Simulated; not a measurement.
# How long does HSE06 take for InSi47C47?

The system is a supercell of composition InSi47C47 with a charge of −2 per cell. A run at the HSE06 level (95 atoms, 1×1×1 shifted k mesh) took 6.0 min, on 8 threads of an Intel Xeon Platinum 8375C (Ice Lake), building on an earlier run. Every run below took under ten minutes.

Cell: 95 atoms, edges of 10.718, 10.718 and 10.129 Å, angles of 90°, 90° and 120°, 10.61 Å³ per atom. Single points with forces, computed with an electronic-structure code. Settings: a 1×1×1 shifted k mesh; spin-polarised; total moment held. Each one ran with 8 threads of an Intel Xeon Platinum 8375C (Ice Lake).
- PBE (plane waves to 420 eV with PAW (an earlier set); started from an earlier run): 16 s; gap 0.44 eV, largest force 0.031 eV/Å, net moment 1.00 μB
- r²SCAN (plane waves to 500 eV with PAW (an earlier set)): 52 s; gap 0.82 eV, largest force 0.106 eV/Å, net moment 1.00 μB
- HSE06 (plane waves to 420 eV with PAW (an earlier set); started from an earlier run; also populations, field gradients and analysis of states): 6.0 min; largest force 0.161 eV/Å

No ratio to PBE is drawn for r²SCAN or HSE06, since the runs differ in settings. At one k point in this cell, the results of HSE06 may be off.

The HSE06 run was launched with `dft run input.yaml --threads 8 --pin off --max-ram 19783MiB --backend cpu --events-out ev --progress --plain --runs-dir out`.

Times are wall-clock times, each measured once on a shared host, where other jobs can slow it. The program was a development build of December 2026, and later builds may differ in speed. With spin, its times can include a search for a lower state. Gaps lie between the cell's highest filled and lowest empty level on the k mesh. Results belong to these settings; their convergence is not shown here.
